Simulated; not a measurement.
# SiNH4OClF at 2 levels of theory: results, times and hardware

SiNH4OClF (SMILES [NH3+][Si](O)(F)Cl) has 9 atoms, and is taken here with a charge of +1 and with spin multiplicity 3, which need not be its ground state. A run at the PBE0/def2-TZVPD level (242 basis functions) needed 47 s, on 1 thread of an Intel Xeon 6975P-C (Granite Rapids). Every run below took under a minute.

Neighbour distances include: Si–Cl 2.00 Å, Si–F 1.59 Å, Si–O 1.60 Å, Si–N 1.88 Å. Single point, run with an electronic-structure code. Settings: def2-TZVPD (242 functions); unrestricted. PBE0 took 47 s on 1 thread of an Intel Xeon 6975P-C (Granite Rapids). Result: energy −981.20286 hartree.

Another geometry was used too. Neighbour distances include: Si–Cl 1.95 Å, Si–F 1.59 Å, Si–O 1.58 Å, Si–N 1.90 Å. Single point, run with an electronic-structure code. Settings: def2-SVP (98 functions); unrestricted; no search from other starts. r²SCAN-D4 took 3.9 s on 1 thread of an Intel Xeon 6975P-C (Granite Rapids). Result: energy −980.97685 hartree.

The PBE0/def2-TZVPD run was launched with `dft run input.yaml --threads 1 --pin off --max-ram 2610MiB --events-out events.jsonl --progress --plain --runs-dir runs`.

Each time is the wall time of a single run on a shared host, where other jobs can slow it. The times of the program are those of a development build of December 2026. Unless noted, its times include a search for a lower state from other starts. Results belong to these settings; their convergence is not shown here.
